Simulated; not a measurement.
# The cost of calculations on C5N2O5W

C5N2O5W has 13 atoms, and is taken here with a charge of +1 and with spin multiplicity 2. A run at the PBE0-D4/def2-TZVP level (412 basis functions) took 3.8 min, on 4 threads of an Arm Neoverse V2.

Neighbour distances: W–N 2.13 Å, W–C 2.03 to 2.07 Å, N–N 1.13 Å, C–O 1.16 Å. Single points, computed with an electronic-structure code. Settings: def2-TZVP (412 functions); unrestricted; no search from other starts; core potential. Hardware for each run: 4 threads of an Arm Neoverse V2.

| Method | Energy (hartree) | Wall time | Notes |
| --- | --- | --- | --- |
| PBE-D4 | −742.74928 | 41 s | started from an earlier run |
| r²SCAN-D4 | −743.10097 | 92 s | started from an earlier run |
| PBE0-D4 | −742.63716 | 3.8 min |  |

No ratio to PBE-D4 is drawn for r²SCAN-D4 or PBE0-D4, because of different settings or a start from an earlier run.

The PBE0-D4 run was launched with `dft run in.yaml --threads 4 --pin off --events-out ev --progress --plain --max-ram 6963MiB`.

Each time is the wall time of a single run on a shared host, where other jobs can slow it. The program was a development build of December 2026, and later builds may differ in speed. Results belong to these settings; their convergence is not shown here.
